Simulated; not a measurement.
# The cost of calculations on NaBS

NaBS (SMILES [Na][B]=S) has 3 atoms, and is taken here as neutral and with spin multiplicity 3, which need not be its ground state. A run at the PBE0/def2-TZVPD level (118 basis functions) finished in 24 s, on 1 thread of an Arm Neoverse V1.

Neighbour distances: B–S 1.64 Å, Na–B 2.42 Å. Single point, computed with an electronic-structure code. Settings: def2-TZVPD (118 functions); unrestricted. PBE0 took 24 s on 1 thread of an Arm Neoverse V1. Result: energy −584.96455 hartree.

Another geometry was used too. Neighbour distances: B–S 1.61 Å, Na–B 2.26 Å. Single point, computed with an electronic-structure code. Settings: def2-SVP (47 functions); unrestricted; no search from other starts. r²SCAN-D4 took 3.9 s on 1 thread of an Arm Neoverse V1. Result: energy −584.94674 hartree.

The PBE0/def2-TZVPD run was launched with `dft run input.yaml --threads 1 --pin off --max-ram 2610MiB --events-out events.jsonl --progress --plain --runs-dir runs`.

Times are wall-clock times, each measured once on a host shared with other jobs, which makes it rough. The times of the program are those of a development build of December 2026. Unless noted, its times include a search for a lower state from other starts. Results belong to these settings; their convergence is not shown here.
